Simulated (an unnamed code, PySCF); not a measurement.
C3H3BrF2: results and run times by method

C3H3BrF2 (SMILES FC=C(Br)CF) has 9 atoms, and is taken here as neutral and with spin multiplicity 1. A run at the MP2/def2-SVP level (117 basis functions) took 83 s in PySCF, on 1 thread of an Intel Xeon at 2.5 GHz (Skylake/Cascade Lake).

Neighbour distances: C–Br 1.89 Å, C–F 1.34 to 1.37 Å, C–C 1.33 to 1.50 Å, C–H 1.08 to 1.10 Å. Single points with forces, run with PySCF 2.14.0. Each run used 1 thread of an Intel Xeon at 2.5 GHz (Skylake/Cascade Lake).

Method  Basis                     Energy (hartree)  Correlation energy (hartree)  HOMO–LUMO gap (eV)  Dipole (D)  Wall time  Notes
HF      def2-SVP (117 functions)  −2886.03368       –                             13.69               2.03        45 s
B3LYP   6-31G* (116 functions)    −2889.63770       –                             6.56                1.68        2.0 min    Cartesian functions
PBE0    def2-SVP (117 functions)  −2888.74502       –                             6.92                1.70        2.6 min
MP2     def2-SVP (117 functions)  −2887.02522       −0.99155                      –                   –           83 s       14 frozen orbitals

No ratio to HF/def2-SVP is drawn for B3LYP/6-31G*, PBE0/def2-SVP or MP2/def2-SVP, because of different settings or possibly different loads on the hosts.

Neighbour distances: C–Br 1.89 Å, C–F 1.34 to 1.37 Å, C–C 1.33 to 1.50 Å, C–H 1.08 to 1.10 Å. Single point, run with the unnamed code. Settings: def2-SVP (117 functions); no search from other starts. r²SCAN-D4 result: energy −2889.20749 hartree.

The MP2/def2-SVP run was launched with:
    OMP_NUM_THREADS=1 python run.py

Times are wall-clock times, each measured once on a shared host, where other jobs can slow it. The unnamed code was a development build of December 2026. Results belong to these settings; their convergence is not shown here.
